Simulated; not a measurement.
# Ba2ThS6 at 2 levels of theory: results, times and hardware

The system is a crystal of composition Ba2ThS6. A run at the r²SCAN level (18 atoms, 6×6×2 k mesh) finished in 2.2 min, on 1 thread of an Arm Neoverse V2.

Cell: 18 atoms, space group P4_2/nmc, edges of 5.481, 5.481 and 15.986 Å, angles of 90°, 26.68 Å³ per atom. Single points with forces, stress, populations and field gradients, run with an electronic-structure code. Settings: a 6×6×2 k mesh. Each one ran with 1 thread of an Arm Neoverse V2.

| Method | Basis | Gap (eV) | Pressure (GPa) | Largest force (eV/Å) | Wall time | Notes |
| --- | --- | --- | --- | --- | --- | --- |
| PBE+SOC | fully relativistic PAW, 420 eV | 1.26 | 1.4 | 0.018 | 15 min | noncollinear spin |
| r²SCAN | PAW, 500 eV | 1.55 | 1.3 | 0.184 | 2.2 min | no spin polarisation |

No ratio is drawn from the two times, since the runs differ in settings.

The r²SCAN run was launched with `dft run input.yaml --threads 1 --pin off --max-ram 3072MiB --backend cpu --events-out ev --progress --plain --runs-dir out`.

Each time is the wall time of a single run on a shared host, where other jobs can slow it. The times of the program are those of a development build of December 2026. With spin, its times can include a search for a lower state. Gaps are read on the k mesh, which can miss the band edges. The results hold for the settings shown, and need not be converged.
